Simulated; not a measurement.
# SiSe2 at 2 levels of theory: results, times and hardware

The system is a crystal of composition SiSe2. A run at the HSE06 level (6 atoms, 6×6×2 k mesh) finished in 38 s, on 4 threads of an Arm Neoverse V1. Every run below took under a minute.

Cell: 6 atoms, space group P6_3/mmc, edges of 3.490, 3.490 and 11.521 Å, angles of 90°, 90° and 120°, 20.25 Å³ per atom. Single points with forces and stress, computed with an electronic-structure code. Settings: plane waves to 420 eV with PAW; a 6×6×2 k mesh; no spin polarisation. Each one ran with 4 threads of an Arm Neoverse V1.

| Method | Gap (eV) | Pressure (GPa) | Largest force (eV/Å) | Wall time | Notes |
| --- | --- | --- | --- | --- | --- |
| PBE | none | 2.2 | 0.372 | 1.4 s |  |
| HSE06 | none | −0.9 | 0.243 | 38 s | also fields on a grid |

No ratio is drawn from the two times, since the runs differ in settings.

The HSE06 run was launched with `dft run input.yaml --threads 4 --pin off --max-ram 4608MiB --backend cpu --events-out ev --progress --plain --runs-dir out`.

Each time is the wall time of a single run on a shared host, where other jobs can slow it. The times of the program are those of a development build of December 2026. Results belong to these settings; their convergence is not shown here.
